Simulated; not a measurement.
# C2H7CuSi at 4 levels of theory: results, times and hardware

C2H7CuSi has 11 atoms, and is taken here with a charge of −1 and with spin multiplicity 2. A run at the PBE0-D4/def2-TZVPD level (228 basis functions) finished in 10 s, on 4 threads of an Arm Neoverse V1, building on an earlier run.

Neighbour distances include: Cu–Si 2.31 Å, Cu–C 2.13 Å, C–C 1.36 Å, Si–H 1.51 Å. Single points, computed with an electronic-structure code. Settings: no search from other starts. Hardware for each run: 4 threads of an Arm Neoverse V1.

| Method | Basis | Energy (hartree) | Wall time | Notes |
| --- | --- | --- | --- | --- |
| PBE-D4 | def2-TZVPD (228 functions) | −2009.98044 | 5.5 s | unrestricted; started from an earlier run |
| r²SCAN-D4 | def2-TZVPD (228 functions) | −2010.39107 | 12 s | unrestricted; started from an earlier run |
| PBE0-D4 | def2-TZVPD (228 functions) | −2010.00913 | 10 s | unrestricted; started from an earlier run |
| ωB97M-V | aug-cc-pVDZ (195 functions) | −2010.29477 | 44 s | restricted open-shell; also forces |

No ratio to PBE-D4/def2-TZVPD is drawn for r²SCAN-D4/def2-TZVPD, PBE0-D4/def2-TZVPD or ωB97M-V/aug-cc-pVDZ, because of different settings or a start from an earlier run. The highest filled level lies above zero in at least one run, where the extra charge is then held only by the finite basis.

The PBE0-D4/def2-TZVPD run was launched with `dft run in.yaml --threads 4 --pin off --events-out ev --progress --plain --max-ram 3916MiB`.

Times are wall-clock times, each measured once on a host shared with other jobs, which makes it rough. The times of the program are those of a development build of December 2026. The results hold for the settings shown, and need not be converged.
